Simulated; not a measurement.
# CH7BSiZn at 3 levels of theory: results, times and hardware

CH7BSiZn has 11 atoms, and is taken here as neutral and with spin multiplicity 1. A run at the CCSD(T)/def2-SVP level (112 basis functions) took 33 s, on 2 threads of an AMD EPYC (Zen 3).

Neighbour distances include: Zn–Si 2.38 Å, Zn–C 2.01 Å, Zn–B 2.57 Å, B–C 1.50 Å. Single points, run with an electronic-structure code. Each run used 2 threads of an AMD EPYC (Zen 3).

| Method | Basis | Energy (hartree) | Correlation energy (hartree) | HOMO–LUMO gap (eV) | Dipole (D) | Wall time | Notes |
| --- | --- | --- | --- | --- | --- | --- | --- |
| PBE0 | def2-TZVPD (231 functions) | −2135.60300 | – | 5.67 | 1.50 | 24 s | also forces |
| MP2 | def2-TZVPP (266 functions) | −2134.62740 | −1.25428 | – | – | 17 s | 12 frozen orbitals |
| CCSD(T) | def2-SVP (112 functions) | −2133.72134 | −0.76291 | – | – | 33 s | 12 frozen orbitals |

No ratio to PBE0/def2-TZVPD is drawn for MP2/def2-TZVPP or CCSD(T)/def2-SVP, since the runs differ in settings.

The CCSD(T)/def2-SVP run was launched with `dft run input.yaml --threads 2 --pin off --max-ram 4350MiB --events-out events.jsonl --progress --plain --runs-dir runs`.

Each time is the wall time of a single run on a host shared with other jobs, which makes it rough. The program was a development build of December 2026, and later builds may differ in speed. Unless noted, its times include a search for a lower state from other starts. The results hold for the settings shown, and need not be converged.
